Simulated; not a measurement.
# Al7F6 at 3 levels of theory: results, times and hardware

Al7F6 has 13 atoms, and is taken here with a charge of +1 and with spin multiplicity 3, which need not be its ground state. A run at the PBE0-D4/def2-SVP level (210 basis functions) needed 23 s, on 4 threads of an Arm Neoverse V2. Every run below took under a minute.

Neighbour distances: Al–Al 2.73 to 2.92 Å, Al–F 1.81 to 2.05 Å. Single points, run with an electronic-structure code. Settings: def2-SVP (210 functions); unrestricted; no search from other starts. Each run used 4 threads of an Arm Neoverse V2.

| Method | Energy (hartree) | Wall time | Notes |
| --- | --- | --- | --- |
| PBE-D4 | −2293.81752 | 11 s | started from an earlier run |
| B97M-V | −2294.64841 | 47 s | started from an earlier run |
| PBE0-D4 | −2293.93698 | 23 s |  |

No ratio to PBE-D4 is drawn for B97M-V or PBE0-D4, because of different settings or a start from an earlier run.

The PBE0-D4 run was launched with `dft run in.yaml --threads 4 --pin off --events-out ev --progress --plain --max-ram 6963MiB`.

Times are wall-clock times, each measured once on a shared host, where other jobs can slow it. The times of the program are those of a development build of December 2026. The results hold for the settings shown, and need not be converged.
